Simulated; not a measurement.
# CH5AlCl2Si: results and run times by method

CH5AlCl2Si has 10 atoms, and is taken here as neutral and with spin multiplicity 1. A run at the r²SCAN-D4/def2-SVP level (111 basis functions) finished in 2.3 s, on 2 threads of an Arm Neoverse V2. Every run below took under ten seconds.

Neighbour distances include: Si–Cl 2.13 Å, Al–Cl 2.08 to 2.36 Å, Al–Si 2.66 Å, Si–C 1.92 Å. Single points, run with an electronic-structure code. Each one ran with 2 threads of an Arm Neoverse V2.

| Method | Basis | Energy (hartree) | Wall time | Notes |
| --- | --- | --- | --- | --- |
| r²SCAN-D4 | def2-SVP (111 functions) | −1492.86461 | 2.3 s | no search from other starts |
| HF | STO-3G (46 functions) | −1474.18771 | 0.18 s |  |

No cost ratio is given, since the runs differ in settings.

The r²SCAN-D4/def2-SVP run was launched with `dft run input.yaml --threads 2 --pin off --max-ram 4350MiB --events-out events.jsonl --progress --plain --runs-dir runs`.

Times are wall-clock times, each measured once on a host shared with other jobs, which makes it rough. The program was a development build of December 2026, and later builds may differ in speed. Unless noted, its times include a search for a lower state from other starts. The results hold for the settings shown, and need not be converged.
